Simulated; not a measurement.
# Ti24SiH4O48: results and run times by method

The system is a slab of composition Ti24SiH4O48. A run at the HSE06-D3(BJ) level (77 atoms, 3×2×1 k mesh) needed 62 s, on one NVIDIA H100 GPU and 5 threads of an AMD EPYC 7R13 (Zen 3). Every run below took under five minutes.

Cell: 77 atoms, edges of 6.497, 8.877 and 27.775 Å, angles of 90°. Single points, run with an electronic-structure code. Settings: a 3×2×1 k mesh; no spin polarisation. Each run used one NVIDIA H100 GPU and 5 threads of an AMD EPYC 7R13 (Zen 3).

| Method | Basis | Gap (eV) | Largest force (eV/Å) | Wall time | Notes |
| --- | --- | --- | --- | --- | --- |
| PBE | PAW, 420 eV | 1.71 | 3.608 | 8.9 s | also forces |
| r²SCAN | PAW, 500 eV | 1.99 | 3.797 | 9.3 s | also forces |
| HSE06-D3(BJ) | PAW, 420 eV | 3.04 | – | 62 s |  |

No ratio to PBE is drawn for r²SCAN or HSE06-D3(BJ), since the runs differ in settings. The gap is 1.33 eV wider with HSE06-D3(BJ) than with PBE. The forces show that the atoms are well away from equilibrium.

Times are wall-clock times, each measured once on a host shared with other jobs, which makes it rough. Other jobs may have used the GPU too. The times of the program are those of a development build of December 2026. Gaps lie between the cell's highest filled and lowest empty level on the k mesh. Results belong to these settings; their convergence is not shown here.
